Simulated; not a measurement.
# CH7ClSn: results and run times by method

CH7ClSn has 10 atoms, and is taken here as neutral and with spin multiplicity 1. A geometry optimisation at the B3LYP/def2-SVP level (93 basis functions) finished in 80 s, on 2 threads of an Arm Neoverse V1. Every run below took under five minutes.

Neighbour distances at the start include: Sn–Cl 2.40 Å, Sn–C 2.16 Å, Sn–H 1.72 Å, C–H 1.10 Å. No bond of normal length joins CH5ClSn and H2, which come within 2.58 Å. Geometry optimisation, run with an electronic-structure code. Settings: def2-SVP (93 functions); core potential. B3LYP took 80 s on 2 threads of an Arm Neoverse V1. Result: energy −716.72415 hartree, dipole 3.13 D.

Neighbour distances at the start include: Sn–Cl 2.40 Å, Sn–C 2.15 Å, Sn–H 1.71 Å, C–H 1.10 Å. No bond of normal length joins CH5ClSn and H2, which come within 2.58 Å. Geometry optimisation, computed with an electronic-structure code. Settings: def2-SVP (93 functions); core potential. r²SCAN took 66 s on 2 threads of an Arm Neoverse V1. Result: energy −716.65027 hartree, dipole 3.06 D.

The B3LYP run was launched with `dft run input.yaml --threads 2 --pin off --max-ram 3072MiB --backend cpu --events-out ev --progress --plain --runs-dir out`.

Times are wall-clock times, each measured once on a host shared with other jobs, which makes it rough. The times of the program are those of a development build of December 2026. Unless noted, its times include a search for a lower state from other starts. The results hold for the settings shown, and need not be converged.
